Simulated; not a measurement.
# AgAl31P32 at 2 levels of theory: results, times and hardware

The system is a supercell of composition AgAl31P32 with a charge of −1 per cell. A run at the HSE06 level (64 atoms, 1×1×1 shifted k mesh) needed 21 s, on one NVIDIA GB200 GPU and 8 threads of an Arm Neoverse V2. Every run below took under a minute.

Cell: 64 atoms, edges of 10.940 Å, angles of 90°, 20.46 Å³ per atom. Single point with forces, populations and analysis of states, computed with an electronic-structure code. Settings: plane waves to 420 eV with PAW; a 1×1×1 shifted k mesh; spin-polarised; symmetry off. HSE06 took 21 s on one NVIDIA GB200 GPU and 8 threads of an Arm Neoverse V2. Result: largest force 0.331 eV/Å.

At one k point in this cell, the results of HSE06 may be off.

Starting cell: 64 atoms, edges of 10.940 Å, angles of 90°, 20.46 Å³ per atom. Its atoms' positions may differ from those above. Relaxation of the atoms, computed with an electronic-structure code. Further output: populations. Settings: plane waves to 420 eV with PAW; a 1×1×1 shifted k mesh; spin-polarised; symmetry off. PBEsol took 4.4 s on one NVIDIA GB200 GPU and 8 threads of an Arm Neoverse V2. Result: gap 0.05 eV, net moment 1.00 μB.

The HSE06 run was launched with `dft run in.yaml --threads 8 --pin off --max-ram 118750MiB --runs-dir r --events-out ev --progress --plain --backend cuda --devices 0, --max-vram 170GiB`.

Each time is the wall time of a single run on a host shared with other jobs, which makes it rough. Other jobs may have used the GPU too. The times of the program are those of a development build of December 2026. With spin, its times can include a search for a lower state. Gaps lie between the cell's highest filled and lowest empty level on the k mesh. The results hold for the settings shown, and need not be converged.
